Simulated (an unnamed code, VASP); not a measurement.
# VSi2 at 5 levels of theory: results, times and hardware

The system is a crystal of composition VSi2. A run at the HSE06 level (9 atoms, 6×6×4 k mesh) needed 36 s in the unnamed code, on 8 threads of an Intel Xeon Platinum 8488C (Sapphire Rapids).

Cell: 9 atoms, space group P6_222, edges of 4.523, 4.523 and 6.323 Å, angles of 90°, 90° and 120°, 12.45 Å³ per atom. Single points with forces and stress, run with the unnamed code. Settings: no spin polarisation.

| Method | Basis | k mesh | Gap (eV) | Pressure (GPa) | Largest force (eV/Å) | Wall time | Hardware |
| --- | --- | --- | --- | --- | --- | --- | --- |
| PBEsol | PAW (an earlier set), 420 eV | 15×15×10 | none | 0.0 | 0.000 | 14 s | 4 threads, Intel Xeon Platinum 8375C (Ice Lake) |
| r²SCAN | PAW (an earlier set), 500 eV | 9×9×6 | none | 0.9 | 0.072 | 8.7 s | 4 threads, Intel Xeon Platinum 8375C (Ice Lake) |
| HSE06 | PAW (an earlier set), 420 eV | 6×6×4 | none | −1.2 | 0.062 | 36 s | 8 threads, Intel Xeon Platinum 8488C (Sapphire Rapids) |

No ratio to PBEsol is drawn for r²SCAN or HSE06, since the runs differ in hardware or settings.

Starting cell: 9 atoms, space group P6_222, edges of 4.535, 4.535 and 6.319 Å, angles of 90°, 90° and 120°, 12.50 Å³ per atom. Relaxations of cell and atoms, run with VASP 6.6.1. Settings: no spin polarisation. Hardware for each run: 1 MPI rank on an AMD EPYC (Zen 5).

| Method | Basis | k mesh | Relaxed volume (Å³/atom) | Gap (eV) |
| --- | --- | --- | --- | --- |
| PBE | PAW (Si, V_sv), 500 eV | 12×12×8 | 12.76 | none |
| r²SCAN+rVV10 | PAW (Si, V_sv), 550 eV | 9×9×6 | 12.46 | none |

The HSE06 run was launched with `dft run input.yaml --threads 8 --pin off --max-ram 22528MiB --backend cpu --events-out ev --progress --plain --runs-dir out`.

Each time is the wall time of a single run on a host shared with other jobs, which makes it rough. The times of the unnamed code are those of a development build of December 2026. Results belong to these settings; their convergence is not shown here.
